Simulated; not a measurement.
# What HF and r²SCAN cost for GaSiNHCl

GaSiNHCl has 5 atoms, and is taken here as neutral and with spin multiplicity 1. A run at the r²SCAN-D4/def2-SVP level (87 basis functions) needed 5.4 s, on 1 thread of an AMD EPYC (Zen 3). Every run below took under ten seconds.

Neighbour distances include: Ga–Cl 2.50 Å, Ga–N 2.12 Å, Si–Cl 2.37 Å, Si–N 1.66 Å. Single points, run with an electronic-structure code. Each run used 1 thread of an AMD EPYC (Zen 3).

| Method | Basis | Energy (hartree) | HOMO–LUMO gap (eV) | Wall time | Notes |
| --- | --- | --- | --- | --- | --- |
| r²SCAN-D4 | def2-SVP (87 functions) | −2729.35238 | 2.93 | 5.4 s | no search from other starts |
| HF | STO-3G (42 functions) | −2695.41114 | – | 5.7 s |  |

No cost ratio is given, since the runs differ in settings.

The r²SCAN-D4/def2-SVP run was launched with `dft run input.yaml --threads 1 --pin off --max-ram 2610MiB --events-out events.jsonl --progress --plain --runs-dir runs`.

Each time is the wall time of a single run on a shared host, where other jobs can slow it. The times of the program are those of a development build of December 2026. Unless noted, its times include a search for a lower state from other starts. The results hold for the settings shown, and need not be converged.
